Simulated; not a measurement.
# How long does CCSD(T) take for C2H10OSi2?

C2H10OSi2 (SMILES OC[SiH2]C[SiH3]) has 15 atoms, and is taken here as neutral and with spin multiplicity 1. A run at the CCSD(T)/def2-SVP level (128 basis functions) needed 6.9 s, on 2 threads of an Intel Xeon 6975P-C (Granite Rapids). Every run below took under ten seconds.

Neighbour distances include: Si–C 1.89 to 1.91 Å, C–O 1.43 Å, Si–H 1.49 to 1.50 Å, O–H 0.97 Å. Single points, computed with an electronic-structure code. Each run used 2 threads of an Intel Xeon 6975P-C (Granite Rapids).
- MP2 (def2-TZVPP, 317 functions; 13 frozen orbitals): 7.2 s; energy −735.21539 hartree, correlation energy −0.85075 hartree
- CCSD(T) (def2-SVP, 128 functions; 13 frozen orbitals): 6.9 s; energy −734.75002 hartree, correlation energy −0.77234 hartree

No ratio is drawn from the two times, since the runs differ in settings.

Another geometry was used too. Neighbour distances include: Si–C 1.89 to 1.91 Å, C–O 1.42 Å, Si–H 1.46 to 1.47 Å, O–H 0.96 Å. Single point, computed with an electronic-structure code. Settings: def2-SVP (128 functions); no search from other starts. r²SCAN-D4 took 1.5 s on 2 threads of an Intel Xeon 6975P-C (Granite Rapids). Result: energy −735.98268 hartree, HOMO–LUMO gap 6.61 eV.

The CCSD(T)/def2-SVP run was launched with `dft run input.yaml --threads 2 --pin off --max-ram 5220MiB --events-out events.jsonl --progress --plain --runs-dir runs`.

Times are wall-clock times, each measured once on a host shared with other jobs, which makes it rough. The times of the program are those of a development build of December 2026. Unless noted, its times include a search for a lower state from other starts. Results belong to these settings; their convergence is not shown here.
